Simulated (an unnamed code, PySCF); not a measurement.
# How long does MP2 take for C4H3ClN2?

C4H3ClN2 (SMILES Clc1ncccn1) has 10 atoms, and is taken here as neutral and with spin multiplicity 1. A run at the MP2/def2-TZVPP level (270 basis functions) took 11 s in the unnamed code, on 2 threads of an Arm Neoverse V2.

Neighbour distances: C–Cl 1.72 Å, C–N 1.32 to 1.33 Å, C–C 1.38 Å, C–H 1.08 to 1.09 Å. NMR calculations, computed with PySCF 2.14.0 (with in-house routines). Settings: pcSseg-2 (301 functions); density fitting. Each run used 1 thread of an Arm Neoverse V1.

| Method | Mean C shielding (ppm) | Mean H shielding (ppm) | HOMO–LUMO gap (eV) | Notes |
| --- | --- | --- | --- | --- |
| KT3 | 33.1 | 23.66 | 3.89 |  |
| B97-2 | 26.4 | 23.42 | 5.82 |  |
| PBE0 | 24.1 | 23.24 | 6.14 | also field gradients and fields on a grid |
| ωB97X-D | 22.8 | 23.32 | 9.84 |  |

Another geometry was used too. Neighbour distances: C–Cl 1.74 Å, C–N 1.33 Å, C–C 1.40 Å, C–H 1.09 to 1.10 Å. Single points, computed with the unnamed code. Each one ran with 2 threads of an Arm Neoverse V2.

| Method | Basis | Energy (hartree) | Correlation energy (hartree) | Wall time | Notes |
| --- | --- | --- | --- | --- | --- |
| MP2 | def2-TZVPP (270 functions) | −722.91040 | −1.19582 | 11 s | 11 frozen orbitals |
| CCSD(T) | def2-SVP (117 functions) | −722.29459 | −1.03570 | 19 s | 11 frozen orbitals |

No cost ratio is given, since the runs differ in settings.

Another geometry was used too. Neighbour distances: C–Cl 1.70 Å, C–N 1.32 Å, C–C 1.39 Å, C–H 1.08 Å. Single point, computed with the unnamed code. Settings: def2-SVP (117 functions); no search from other starts. r²SCAN-D4 took 2.6 s on 2 threads of an Arm Neoverse V2. Result: energy −723.40917 hartree, HOMO–LUMO gap 4.04 eV.

The MP2/def2-TZVPP run was launched with `dft run input.yaml --threads 2 --pin off --max-ram 5220MiB --events-out events.jsonl --progress --plain --runs-dir runs`.

Times are wall-clock times, each measured once on a host shared with other jobs, which makes it rough. The times of the unnamed code are those of a development build of December 2026. Unless noted, its times include a search for a lower state from other starts. Results belong to these settings; their convergence is not shown here.
